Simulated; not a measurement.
C3H8N2OSi at 3 levels of theory: results, times and hardware

C3H8N2OSi (SMILES C=CC(=O)N[SiH2]N) has 15 atoms, and is taken here as neutral and with spin multiplicity 1. A run at the CCSD(T)/def2-SVP level (142 basis functions) finished in 21 s, on 4 threads of an Arm Neoverse V2. Every run below took under a minute.

Neighbour distances include: Si–N 1.73 to 1.78 Å, C–O 1.23 Å, C–N 1.37 Å, C–C 1.34 to 1.50 Å. Single points, run with an electronic-structure code. Each one ran with 4 threads of an Arm Neoverse V2.

Method   Basis                       Energy (hartree)  Correlation energy (hartree)  Wall time  Notes
MP2      def2-TZVPP (340 functions)  −592.39757        −1.24604                      6.9 s      11 frozen orbitals
CCSD(T)  def2-SVP (142 functions)    −591.78724        −1.09564                      21 s       11 frozen orbitals

No cost ratio is given, since the runs differ in settings.

Another geometry was used too. Neighbour distances include: Si–N 1.73 to 1.75 Å, C–O 1.22 Å, C–N 1.35 Å, C–C 1.32 to 1.48 Å. Single point, run with an electronic-structure code. Settings: def2-SVP (142 functions); no search from other starts. r²SCAN-D4 took 1.5 s on 4 threads of an Arm Neoverse V2. Result: energy −592.88021 hartree.

The CCSD(T)/def2-SVP run was launched with:
    dft run input.yaml --threads 4 --pin off --max-ram 7830MiB --events-out events.jsonl --progress --plain --runs-dir runs

Each time is the wall time of a single run on a shared host, where other jobs can slow it. The times of the program are those of a development build of December 2026. Unless noted, its times include a search for a lower state from other starts. The results hold for the settings shown, and need not be converged.
